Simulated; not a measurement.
# Timings for CH3MgSSi: r²SCAN, CCSD(T) and more

CH3MgSSi has 7 atoms, and is taken here with a charge of +1 and with spin multiplicity 1. A run at the CCSD(T)/def2-TZVP level (155 basis functions) needed 33 s, on 2 threads of an Intel Xeon at 2.7 GHz.

Neighbour distances: Si–S 1.95 Å, Mg–Si 2.62 Å, Si–C 1.85 Å, C–H 1.10 Å. Single points, computed with an electronic-structure code. Each run used 2 threads of an Intel Xeon at 2.7 GHz.

| Method | Basis | Energy (hartree) | Correlation energy (hartree) | HOMO–LUMO gap (eV) | Wall time | Notes |
| --- | --- | --- | --- | --- | --- | --- |
| PBE0 | def2-TZVPD (188 functions) | −927.05900 | – | 2.90 | 6.3 s | also forces |
| CCSD(T) | def2-TZVP (155 functions) | −926.19169 | −0.69427 | – | 33 s | 12 frozen orbitals |

No cost ratio is given, since the runs differ in settings.

Another geometry was used too. Neighbour distances: Si–S 2.00 Å, Mg–Si 2.53 Å, Si–C 1.93 Å, C–H 1.09 to 1.10 Å. Single point, run with an electronic-structure code. Settings: def2-SVP (83 functions); no search from other starts. r²SCAN-D4 took 1.4 s on 2 threads of an Intel Xeon at 2.7 GHz. Result: energy −927.00172 hartree.

The CCSD(T)/def2-TZVP run was launched with `dft run input.yaml --threads 2 --pin off --max-ram 4350MiB --events-out events.jsonl --progress --plain --runs-dir runs`.

Each time is the wall time of a single run on a host shared with other jobs, which makes it rough. The program was a development build of December 2026, and later builds may differ in speed. Unless noted, its times include a search for a lower state from other starts. Results belong to these settings; their convergence is not shown here.
